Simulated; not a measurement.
# Timings for C2H2BSi: PBE, CCSD(T) and more

C2H2BSi has 6 atoms, and is taken here as neutral and with spin multiplicity 2. A run at the CCSD(T)/def2-TZVPP level (163 basis functions) took 77 s, on 2 threads of an Arm Neoverse V1.

Neighbour distances include: Si–C 1.83 Å, B–Si 1.90 Å, C–C 1.35 Å, B–C 1.45 to 1.66 Å. Single points, run with an electronic-structure code. Settings: def2-TZVPP (163 functions); unrestricted. Each one ran with 2 threads of an Arm Neoverse V1.

| Method | Energy (hartree) | Correlation energy (hartree) | Wall time | Notes |
| --- | --- | --- | --- | --- |
| PBE-D4 | −391.33832 | – | 3.8 s |  |
| r²SCAN-D4 | −391.53409 | – | 9.0 s |  |
| B3LYP-D4 | −391.64897 | – | 4.8 s |  |
| PBE0-D4 | −391.37131 | – | 4.9 s |  |
| ωB97M-V | −391.55773 | – | 16 s |  |
| CCSD(T) | −390.92445 | −0.54106 | 77 s | 8 frozen orbitals |

No ratio to PBE-D4 is drawn for the higher levels, because of different settings or searches for a lower state.

The CCSD(T) run was launched with `dft run in.yaml --threads 2 --pin off --events-out ev --progress --plain --max-ram 4352MiB`.

Times are wall-clock times, each measured once on a host shared with other jobs, which makes it rough. The times of the program are those of a development build of December 2026. Unless noted, its times include a search for a lower state from other starts. Results belong to these settings; their convergence is not shown here.
